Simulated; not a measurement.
# C5H11B: results and run times by method

C5H11B has 17 atoms, and is taken here as neutral and with spin multiplicity 1. A run at the CCSD(T)/def2-SVP level (139 basis functions) needed 39 s, on 2 threads of an Intel Xeon Platinum 8259CL (Cascade Lake). Every run below took under a minute.

Neighbour distances: C–C 1.39 to 1.51 Å, B–C 1.62 to 1.80 Å, C–H 1.10 to 1.11 Å, B–H 1.21 to 1.22 Å. Single points, computed with an electronic-structure code. Each run used 2 threads of an Intel Xeon Platinum 8259CL (Cascade Lake).

| Method | Basis | Energy (hartree) | Correlation energy (hartree) | Wall time | Notes |
| --- | --- | --- | --- | --- | --- |
| MP2 | def2-TZVPP (340 functions) | −221.43181 | −0.97761 | 21 s | 6 frozen orbitals |
| CCSD(T) | def2-SVP (139 functions) | −221.12613 | −0.90789 | 39 s | 6 frozen orbitals |

No ratio is drawn from the two times, since the runs differ in settings.

The CCSD(T)/def2-SVP run was launched with `dft run input.yaml --threads 2 --pin off --max-ram 5220MiB --events-out events.jsonl --progress --plain --runs-dir runs`.

Times are wall-clock times, each measured once on a shared host, where other jobs can slow it. The times of the program are those of a development build of December 2026. Unless noted, its times include a search for a lower state from other starts. Results belong to these settings; their convergence is not shown here.
